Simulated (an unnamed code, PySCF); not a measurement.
# C4H5F3OS: results and run times by method

C4H5F3OS (SMILES C=C(OC(F)(F)F)SC) has 14 atoms, and is taken here as neutral and with spin multiplicity 1.

Neighbour distances include: C–S 1.76 to 1.82 Å, C–F 1.33 to 1.34 Å, C–O 1.32 to 1.40 Å, C–C 1.32 Å. Single points, run with the unnamed code. Each run used 4 threads of an Arm Neoverse V1.
- r²SCAN-D4 (def2-SVP, 155 functions; no search from other starts): 2.4 s; energy −927.55717 hartree
- HF (STO-3G, 54 functions): 0.26 s; energy −913.64984 hartree

No ratio is drawn from the two times, since the runs differ in settings.

Neighbour distances include: C–S 1.76 to 1.82 Å, C–F 1.33 to 1.34 Å, C–O 1.32 to 1.40 Å, C–C 1.32 Å. TDDFT calculation with polarisability, run with PySCF 2.14.0 (with in-house routines). Settings: def2-SVPD (239 functions); density fitting; PBE0 (6 singlets and 2 triplets). Result: lowest singlet excitation 5.18 eV, HOMO–LUMO gap 6.40 eV.

The r²SCAN-D4/def2-SVP run was launched with `dft run input.yaml --threads 4 --pin off --max-ram 7830MiB --events-out events.jsonl --progress --plain --runs-dir runs`.

Times are wall-clock times, each measured once on a host shared with other jobs, which makes it rough. The unnamed code was a development build of December 2026, and later builds may differ in speed. Unless noted, its times include a search for a lower state from other starts. Results belong to these settings; their convergence is not shown here.
